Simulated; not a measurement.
# How long does CCSD(T) take for C5H9BSi?

C5H9BSi (SMILES C#CC1BCC[SiH2]1) has 16 atoms, and is taken here as neutral and with spin multiplicity 1. A run at the CCSD(T)/def2-SVP level (147 basis functions) finished in 23 s, on 4 threads of an Arm Neoverse V2.

Neighbour distances include: Si–C 1.89 to 1.90 Å, C–C 1.22 to 1.54 Å, B–C 1.57 to 1.59 Å, Si–H 1.49 to 1.50 Å. Single points, computed with an electronic-structure code. Hardware for each run: 4 threads of an Arm Neoverse V2.

| Method | Basis | Energy (hartree) | Correlation energy (hartree) | Wall time | Notes |
| --- | --- | --- | --- | --- | --- |
| MP2 | def2-TZVPP (354 functions) | −509.25077 | −1.03501 | 8.7 s | 11 frozen orbitals |
| CCSD(T) | def2-SVP (147 functions) | −508.82866 | −0.95319 | 23 s | 11 frozen orbitals |

No ratio is drawn from the two times, since the runs differ in settings.

Another geometry was used too. Neighbour distances include: Si–C 1.90 to 1.92 Å, C–C 1.20 to 1.54 Å, B–C 1.57 to 1.59 Å, Si–H 1.46 to 1.47 Å. Single point, run with an electronic-structure code. Settings: def2-SVP (147 functions); no search from other starts. r²SCAN-D4 took 1.9 s on 4 threads of an Arm Neoverse V2. Result: energy −509.79457 hartree.

The CCSD(T)/def2-SVP run was launched with `dft run input.yaml --threads 4 --pin off --max-ram 7830MiB --events-out events.jsonl --progress --plain --runs-dir runs`.

Each time is the wall time of a single run on a host shared with other jobs, which makes it rough. The times of the program are those of a development build of December 2026. Unless noted, its times include a search for a lower state from other starts. Results belong to these settings; their convergence is not shown here.
